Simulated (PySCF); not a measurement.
# C12H19N: results and run times by method

C12H19N (SMILES CC(C)N(c1ccccc1)C(C)C) has 32 atoms, and is taken here as neutral and with spin multiplicity 1. An NMR calculation at the PBE0/6-31G* level (220 basis functions) needed 89 s in PySCF, on 1 thread of an Arm Neoverse V2.

Neighbour distances: C–N 1.39 to 1.46 Å, C–C 1.38 to 1.54 Å, C–H 1.08 to 1.09 Å. NMR calculations, run with PySCF 2.14.0 (with in-house routines). Settings: 6-31G* (220 functions); density fitting. Each one ran with 1 thread of an Arm Neoverse V2.
- KT3: 96 s; mean C shielding 122.1 ppm, mean H shielding 29.55 ppm, HOMO–LUMO gap 3.84 eV
- PBE0 (also field gradients and fields on a grid): 89 s; mean C shielding 120.5 ppm, mean H shielding 29.31 ppm, HOMO–LUMO gap 5.68 eV

No ratio is drawn from the two times, since the runs differ in settings.

Times are wall-clock times, each measured once on a shared host, where other jobs can slow it. Results belong to these settings; their convergence is not shown here.
